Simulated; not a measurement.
# Ge23H30 at 4 levels of theory: results, times and hardware

Ge23H30 has 53 atoms, and is taken here with a charge of +1 and with spin multiplicity 2. A run at the B2PLYP/STO-3G level (444 basis functions) finished in 42 s, on one NVIDIA H100 GPU and 11 threads of an AMD EPYC 7R13 (Zen 3). Every run below took under a minute.

Neighbour distances: Ge–Ge 2.44 to 2.47 Å, Ge–H 1.56 Å. Single points, run with an electronic-structure code. Settings: unrestricted; no search from other starts; density fitting. Hardware for each run: one NVIDIA H100 GPU and 11 threads of an AMD EPYC 7R13 (Zen 3).
- PBE-D4 (def2-SVP, 886 functions; started from an earlier run): 11 s; energy −47776.25647 hartree
- BHLYP-D4 (def2-SVP, 886 functions; started from an earlier run): 43 s; energy −47783.05644 hartree
- PBE0-D4 (def2-SVP, 886 functions): 29 s; energy −47777.53368 hartree
- B2PLYP (STO-3G, 444 functions; 207 frozen orbitals; also forces): 42 s; energy −47231.48241 hartree

No ratio to PBE-D4/def2-SVP is drawn for BHLYP-D4/def2-SVP, PBE0-D4/def2-SVP or B2PLYP/STO-3G, because of different settings or a start from an earlier run.

The B2PLYP/STO-3G run was launched with `dft run in.yaml --threads 11 --pin off --events-out ev --progress --plain --max-ram 120832MiB --backend cuda --devices 0, --max-vram 75GiB`.

Times are wall-clock times, each measured once on a shared host, where other jobs can slow it. The times of the program are those of a development build of December 2026. The results hold for the settings shown, and need not be converged.
